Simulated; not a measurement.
# Timings for CH4AlNS: PBE, CCSD(T) and more

CH4AlNS has 8 atoms, and is taken here as neutral and with spin multiplicity 1. A run at the CCSD(T)/def2-TZVPP level (202 basis functions) took 68 s, on 2 threads of an Arm Neoverse V2.

Neighbour distances include: Al–S 2.03 Å, Al–N 1.99 Å, C–N 1.27 Å, Al–H 1.59 Å. Single points, run with an electronic-structure code. Settings: def2-TZVPP (202 functions). Each one ran with 2 threads of an Arm Neoverse V2.
- PBE-D4: 3.5 s; energy −735.54591 hartree
- r²SCAN-D4: 7.5 s; energy −735.86043 hartree
- B3LYP-D4: 3.4 s; energy −736.02256 hartree
- PBE0-D4: 3.6 s; energy −735.60353 hartree, HOMO–LUMO gap 2.76 eV
- ωB97M-V: 12 s; energy −735.88769 hartree
- CCSD(T) (12 frozen orbitals): 68 s; energy −734.86455 hartree, correlation energy −0.68002 hartree

On like hardware and at like settings, r²SCAN-D4 took about 2.1 times as long as PBE-D4, ωB97M-V about 3.4 times and CCSD(T) about 19 times.

The CCSD(T) run was launched with `dft run in.yaml --threads 2 --pin off --events-out ev --progress --plain --max-ram 4352MiB`.

Times are wall-clock times, each measured once on a shared host, where other jobs can slow it. The times of the program are those of a development build of December 2026. Unless noted, its times include a search for a lower state from other starts. The results hold for the settings shown, and need not be converged.
